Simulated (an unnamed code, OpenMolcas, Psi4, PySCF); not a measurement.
The cost of calculations on C2H5I

C2H5I (SMILES CCI) has 8 atoms, and is taken here as neutral and with spin multiplicity 1. A run at the CCSD(T)/def2-SVP level (79 basis functions) finished in 19 s in the unnamed code, on 1 thread of an Arm Neoverse V1.

Neighbour distances: C–I 2.15 Å, C–C 1.51 Å, C–H 1.09 to 1.10 Å. Single points, run with the unnamed code. Settings: def2-SVP (79 functions); core potential. Each one ran with 1 thread of an Arm Neoverse V1.

Method   Energy (hartree)  Correlation energy (hartree)  HOMO–LUMO gap (eV)  Wall time  Notes
PBE      −376.73262        –                             4.48                6.0 s
revPBE   −376.87905        –                             4.52                6.0 s
B97M-V   −376.84501        –                             5.08                56 s
r²SCAN   −376.92495        –                             4.98                11 s
HF       −375.24112        –                             12.77               2.4 s
B3LYP    −376.96069        –                             6.11                7.2 s
HSE06    −376.77120        –                             5.82                7.8 s
r²SCAN0  −376.89539        –                             6.89                14 s
B2PLYP   −376.48096        –                             –                   11 s       6 frozen orbitals
MP2      −375.65447        −0.41334                      –                   2.8 s      6 frozen orbitals
RPA@PBE  −375.90411        −0.68421                      –                   11 s       6 frozen orbitals
CCSD(T)  −375.70378        −0.46266                      –                   19 s       6 frozen orbitals

At the same numerical settings on the same kind of machine, B2PLYP took about 1.8 times as long as PBE, MP2 about 0.47 times and RPA@PBE about 1.9 times. A ratio under one can come from fewer iterations or a quieter host. No ratio to PBE is drawn for CCSD(T), since the runs differ in settings. MP2 gives 89 % of the correlation energy of CCSD(T).

The geometry is the same as above. Single points, run with Psi4 1.11. Settings: def2-SVP (79 functions); core potential. Each run used 1 thread of an Intel Xeon at 2.5 GHz (Skylake/Cascade Lake).

Method   Energy (hartree)  Correlation energy (hartree)  HOMO–LUMO gap (eV)  Dipole (D)  Notes
PBE      −376.73262        –                             4.48                1.85
r²SCAN   −376.92471        –                             4.97                2.01        also forces
HF       −375.24112        –                             12.77               2.17        also forces
PBE0     −376.77790        –                             6.59                1.94        also forces
B2PLYP   −376.48092        –                             –                   –           6 frozen orbitals; density fitting for correlation
MP2      −375.65447        −0.41334                      –                   –           6 frozen orbitals
MP3      −375.68613        −0.44501                      –                   –           6 frozen orbitals
CCSD(T)  −375.70378        −0.46266                      –                   –           6 frozen orbitals

MP2 gives 89 % of the correlation energy of CCSD(T).

The geometry is the same as above. Single points, computed with PySCF 2.14.0. Settings: def2-SVP (79 functions); core potential.

Method   Energy (hartree)  Correlation energy (hartree)  HOMO–LUMO gap (eV)  Dipole (D)  Hardware                                                Notes
PBE      −376.73262        –                             4.48                1.85        1 thread, Arm Neoverse V1
r²SCAN   −376.92495        –                             4.97                2.01        1 thread, Arm Neoverse V1
HF       −375.24112        –                             12.77               2.17        1 thread, Intel Xeon at 2.5 GHz (Skylake/Cascade Lake)  also forces
B3LYP    −376.96069        –                             6.11                1.87        1 thread, Arm Neoverse V1
B2PLYP   −376.48096        –                             –                   –           1 thread, Arm Neoverse V1                               6 frozen orbitals
CCSD(T)  −375.70378        −0.46266                      –                   –           1 thread, Arm Neoverse V1                               6 frozen orbitals

The geometry is the same as above. Single points, run with OpenMolcas 26.06. Settings: def2-SVP (79 functions); core potential. Each one ran with 1 thread of an Arm Neoverse V2.

Method   Energy (hartree)  Correlation energy (hartree)  HOMO–LUMO gap (eV)  Dipole (D)  Notes
PBE      −376.73263        –                             4.48                1.85        also forces
r²SCAN   −376.92494        –                             4.97                2.01        also forces
HF       −375.24112        –                             12.77               2.17        also forces
B3LYP    −376.96070        –                             6.11                1.87        also forces
B2PLYP   −376.48096        –                             –                   –           6 frozen orbitals
MP2      −375.65447        −0.41334                      –                   –           6 frozen orbitals
CCSD(T)  −375.70378        −0.46266                      –                   –           6 frozen orbitals

MP2 gives 89 % of the correlation energy of CCSD(T).

The CCSD(T) (unnamed code) run was launched with:
    dft run input.yaml --threads 1 --pin off --max-ram 3480MiB --events-out events.jsonl --progress --plain --runs-dir runs

Each time is the wall time of a single run on a shared host, where other jobs can slow it. The unnamed code was a development build of December 2026, and later builds may differ in speed. Unless noted, its times include a search for a lower state from other starts. The results hold for the settings shown, and need not be converged.
